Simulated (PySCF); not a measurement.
# The cost of calculations on C6H7NOSi

C6H7NOSi (SMILES C#Cc1cccn1[SiH2]O) has 16 atoms, and is taken here as neutral and with spin multiplicity 1. An NMR calculation at the mPW1PW91/pcSseg-1 level (195 basis functions) finished in 23 s in PySCF, on 1 thread of an Arm Neoverse V2.

Neighbour distances include: Si–O 1.61 Å, Si–N 1.76 Å, C–N 1.36 to 1.38 Å, C–C 1.20 to 1.41 Å. NMR calculation, computed with PySCF 2.14.0 (with in-house routines). Settings: pcSseg-1 (195 functions); density fitting; continuum solvent, tetrahydrofuran. mPW1PW91 took 23 s on 1 thread of an Arm Neoverse V2. Result: mean C shielding 74.1 ppm, mean H shielding 25.98 ppm, HOMO–LUMO gap 5.77 eV.

Another geometry was used too. Neighbour distances include: Si–O 1.59 Å, Si–N 1.78 Å, C–N 1.38 to 1.39 Å, C–C 1.21 to 1.41 Å. NMR calculation, computed with PySCF 2.14.0 (with in-house routines). Settings: pcSseg-1 (195 functions); density fitting. revPBE took 35 s on 1 thread of an Arm Neoverse V2. Result: mean C shielding 75.4 ppm, mean H shielding 26.28 ppm, HOMO–LUMO gap 3.95 eV.

Each time is the wall time of a single run on a host shared with other jobs, which makes it rough. Results belong to these settings; their convergence is not shown here.
